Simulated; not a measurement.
# Co2S at 7 levels of theory: results, times and hardware

Co2S has 3 atoms, and is taken here as neutral and with spin multiplicity 3, which need not be its ground state. A run at the RPA@PBE/def2-TZVP level (127 basis functions) finished in 8.6 s, on 4 threads of an Intel Xeon at 2.5 GHz, building on an earlier run. Every run below took under five minutes.

Neighbour distances: Co–Co 2.49 Å, Co–S 2.11 to 2.14 Å. Single points, run with an electronic-structure code. Settings: def2-TZVP (127 functions); unrestricted; no search from other starts; started from an earlier run. Each one ran with 4 threads of an Intel Xeon at 2.5 GHz.

| Method | Energy (hartree) | Correlation energy (hartree) | Wall time | Notes |
| --- | --- | --- | --- | --- |
| PBE-D4 | −3163.15889 | – | 11 s |  |
| r²SCAN-D4 | −3163.71650 | – | 71 s |  |
| HF | −3160.31148 | – | 33 s |  |
| BHLYP-D4 | −3163.65550 | – | 29 s |  |
| r²SCAN0-D4 | −3163.60893 | – | 49 s |  |
| ωB97M-V | −3163.56599 | – | 96 s |  |
| RPA@PBE | −3161.91614 | −2.10313 | 8.6 s | 15 frozen orbitals |

No ratio to PBE-D4 is drawn for the higher levels, because of a start from an earlier run. ⟨S²⟩ of the unrestricted determinant reaches 4.03, against 2.00 for a pure spin state.

The RPA@PBE run was launched with `dft run in.yaml --threads 4 --pin off --events-out ev --progress --plain --max-ram 3916MiB`.

Times are wall-clock times, each measured once on a host shared with other jobs, which makes it rough. The program was a development build of December 2026, and later builds may differ in speed. The results hold for the settings shown, and need not be converged.
